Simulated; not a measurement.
C4H3F5: results and run times by method

C4H3F5 has 12 atoms, and is taken here with a charge of +1 and with spin multiplicity 2. A run at the CCSD(T)/def2-TZVPP level (321 basis functions) needed 2.1 min, on one NVIDIA H100 GPU and 2 threads of an AMD EPYC 7R13 (Zen 3). Every run below took under five minutes.

Neighbour distances: C–F 1.34 to 1.36 Å, C–C 1.53 to 1.54 Å, C–H 1.09 Å. Single points, run with an electronic-structure code. Settings: unrestricted. Each one ran with one NVIDIA H100 GPU and 2 threads of an AMD EPYC 7R13 (Zen 3).

Method     Basis                       Energy (hartree)  Correlation energy (hartree)  Wall time  Notes
PBE-D4     def2-TZVPP (321 functions)  −652.64036        –                             7.0 s
r²SCAN-D4  def2-TZVPP (321 functions)  −652.99251        –                             14 s
B3LYP-D4   def2-TZVPP (321 functions)  −653.27293        –                             8.0 s
PBE0-D4    def2-TZVPP (321 functions)  −652.62014        –                             11 s
ωB97M-V    def2-TZVPP (321 functions)  −653.08606        –                             20 s
B2PLYP     def2-TZVPP (321 functions)  −652.85885        –                             11 s       9 frozen orbitals
MP2        def2-QZVPP (603 functions)  −652.26068        −2.03437                      22 s       9 frozen orbitals
CCSD(T)    def2-TZVPP (321 functions)  −652.16627        −1.96727                      2.1 min    9 frozen orbitals

No ratio to PBE-D4/def2-TZVPP is drawn for the higher levels, because of different settings or searches for a lower state.

The CCSD(T)/def2-TZVPP run was launched with:
    dft run in.yaml --threads 2 --pin off --events-out ev --progress --plain --max-ram 32768MiB --backend cuda --devices 0, --max-vram 18GiB

Times are wall-clock times, each measured once on a host shared with other jobs, which makes it rough. Other jobs may have used the GPU too. The program was a development build of December 2026, and later builds may differ in speed. Unless noted, its times include a search for a lower state from other starts. Results belong to these settings; their convergence is not shown here.
